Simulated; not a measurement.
# Timings for Mg4Se5: PBE, PBE0 and more

Mg4Se5 has 9 atoms, and is taken here as neutral and with spin multiplicity 1. A run at the PBE0-D4/def2-TZVP level (368 basis functions) needed 27 s, on 4 threads of an Intel Xeon at 2.6 GHz, building on an earlier run. Every run below took under a minute.

Neighbour distances: Se–Se 2.42 to 2.46 Å, Mg–Se 2.43 to 3.11 Å, Mg–Mg 3.25 to 3.30 Å. Single points, computed with an electronic-structure code. Settings: def2-TZVP (368 functions); no search from other starts; started from an earlier run. Each run used 4 threads of an Intel Xeon at 2.6 GHz.

| Method | Energy (hartree) | HOMO–LUMO gap (eV) | Dipole (D) | Wall time | Notes |
| --- | --- | --- | --- | --- | --- |
| PBE-D4 | −12806.18437 | 1.58 | 5.72 | 13 s | also forces |
| r²SCAN-D4 | −12808.30159 | 1.82 | – | 21 s |  |
| PBE0-D4 | −12806.63396 | 3.26 | – | 27 s |  |

No ratio to PBE-D4 is drawn for r²SCAN-D4 or PBE0-D4, since the runs differ in settings.

The PBE0-D4 run was launched with `dft run in.yaml --threads 4 --pin off --events-out ev --progress --plain --max-ram 6963MiB`.

Each time is the wall time of a single run on a host shared with other jobs, which makes it rough. The times of the program are those of a development build of December 2026. Results belong to these settings; their convergence is not shown here.
